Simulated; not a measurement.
# CdZn15Sn16P32 at 2 levels of theory: results, times and hardware

The system is a supercell of composition CdZn15Sn16P32 with a charge of +1 per cell. A run at the HSE06 level (64 atoms, 1×1×1 shifted k mesh) needed 96 s, on one NVIDIA GB300 GPU and 8 threads of an Arm Neoverse V2. Every run below took under five minutes.

Cell: 64 atoms, edges of 11.244, 11.244 and 11.281 Å, angles of 90°, 22.28 Å³ per atom. Single point with forces, populations and analysis of states, run with an electronic-structure code. Settings: plane waves to 420 eV with PAW; a 1×1×1 shifted k mesh; spin-polarised; symmetry off. HSE06 took 96 s on one NVIDIA GB300 GPU and 8 threads of an Arm Neoverse V2. Result: largest force 0.380 eV/Å.

At one k point in this cell, the results of HSE06 may be off.

Starting cell: 64 atoms, edges of 11.244, 11.244 and 11.281 Å, angles of 90°, 22.28 Å³ per atom. Its atoms' positions may differ from those above. Relaxation of the atoms, computed with an electronic-structure code. Further output: populations. Settings: plane waves to 420 eV with PAW; a 1×1×1 shifted k mesh; spin-polarised; symmetry off. PBEsol took 16 s on one NVIDIA GB300 GPU and 8 threads of an Arm Neoverse V2. Result: gap 0.03 eV, net moment 0.65 μB.

The HSE06 run was launched with `dft run in.yaml --threads 8 --pin off --max-ram 118750MiB --runs-dir r --events-out ev --progress --plain --backend cuda --devices 0,`.

Times are wall-clock times, each measured once on a host shared with other jobs, which makes it rough. Other jobs may have used the GPU too. The times of the program are those of a development build of December 2026. With spin, its times can include a search for a lower state. Gaps lie between the cell's highest filled and lowest empty level on the k mesh. The results hold for the settings shown, and need not be converged.
